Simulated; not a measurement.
# How long does CCSD(T) take for C2H6GaN?

C2H6GaN has 10 atoms, and is taken here as neutral and with spin multiplicity 1. A run at the CCSD(T)/def2-TZVPP level (225 basis functions) took 4.0 min, on 4 threads of an Arm Neoverse V2, building on an earlier run. Every run below took under five minutes.

Neighbour distances: Ga–C 2.09 Å, C–N 1.17 to 1.41 Å, Ga–H 1.57 Å, C–H 1.10 Å. Single points, run with an electronic-structure code. Settings: no search from other starts; started from an earlier run. Each run used 4 threads of an Arm Neoverse V2.

| Method | Basis | Energy (hartree) | Correlation energy (hartree) | HOMO–LUMO gap (eV) | Wall time | Notes |
| --- | --- | --- | --- | --- | --- | --- |
| BLYP-D4 | def2-TZVP (177 functions) | −2059.44541 | – | 4.39 | 1.3 s |  |
| PBE-D4 | def2-TZVP (177 functions) | −2058.95133 | – | 4.37 | 1.3 s |  |
| B97M-V | def2-TZVP (177 functions) | −2059.04496 | – | 4.96 | 5.5 s |  |
| r²SCAN-D4 | def2-TZVP (177 functions) | −2059.32561 | – | 4.87 | 2.7 s |  |
| HF | def2-TZVP (177 functions) | −2056.92503 | – | 13.18 | 0.95 s |  |
| CAM-B3LYP-D4 | def2-TZVP (177 functions) | −2059.47112 | – | 9.08 | 1.9 s |  |
| ωB97M-V | def2-TZVP (177 functions) | −2059.24494 | – | 10.92 | 5.5 s |  |
| ωB97X-V | def2-TZVP (177 functions) | −2059.19796 | – | 11.19 | 4.9 s |  |
| B2PLYP | def2-TZVP (177 functions) | −2058.93052 | – | – | 2.9 s | 12 frozen orbitals |
| MP2 | def2-TZVP (177 functions) | −2057.67042 | −0.74536 | – | 1.4 s | 12 frozen orbitals |
| RPA@PBE | def2-TZVP (177 functions) | −2058.07523 | −1.21642 | – | 2.6 s | 12 frozen orbitals |
| CCSD(T) | def2-TZVPP (225 functions) | −2057.75250 | −0.82598 | – | 4.0 min | 12 frozen orbitals |

No ratio to PBE-D4/def2-TZVP is drawn for the higher levels, because of different settings or a start from an earlier run.

The CCSD(T)/def2-TZVPP run was launched with `dft run in.yaml --threads 4 --pin off --events-out ev --progress --plain --max-ram 3916MiB`.

Each time is the wall time of a single run on a shared host, where other jobs can slow it. The program was a development build of December 2026, and later builds may differ in speed. The results hold for the settings shown, and need not be converged.
